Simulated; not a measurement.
# CH3OSi at 6 levels of theory: results, times and hardware

CH3OSi has 6 atoms, and is taken here with a charge of −1 and with spin multiplicity 1. A run at the CCSD(T)/def2-TZVPPD level (176 basis functions) finished in 24 s, on 2 threads of an Arm Neoverse V2. Every run below took under a minute.

Neighbour distances: Si–O 1.73 Å, Si–C 1.75 Å, O–H 0.96 Å, C–H 1.09 Å. Single points, run with an electronic-structure code. Settings: def2-TZVPPD (176 functions). Hardware for each run: 2 threads of an Arm Neoverse V2.

| Method | Energy (hartree) | Correlation energy (hartree) | HOMO–LUMO gap (eV) | Wall time | Notes |
| --- | --- | --- | --- | --- | --- |
| PBE-D4 | −404.42777 | – | – | 1.5 s |  |
| r²SCAN-D4 | −404.61419 | – | – | 3.0 s |  |
| B3LYP-D4 | −404.73703 | – | – | 2.1 s |  |
| PBE0-D4 | −404.45202 | – | 4.19 | 1.9 s |  |
| ωB97M-V | −404.64227 | – | – | 6.5 s |  |
| CCSD(T) | −404.04401 | −0.58915 | – | 24 s | 7 frozen orbitals |

At the same numerical settings on the same kind of machine, r²SCAN-D4 took about 2.0 times as long as PBE-D4, ωB97M-V about 4.3 times and CCSD(T) about 16 times.

The CCSD(T) run was launched with `dft run in.yaml --threads 2 --pin off --events-out ev --progress --plain --max-ram 4352MiB`.

Times are wall-clock times, each measured once on a host shared with other jobs, which makes it rough. The times of the program are those of a development build of December 2026. Unless noted, its times include a search for a lower state from other starts. The results hold for the settings shown, and need not be converged.
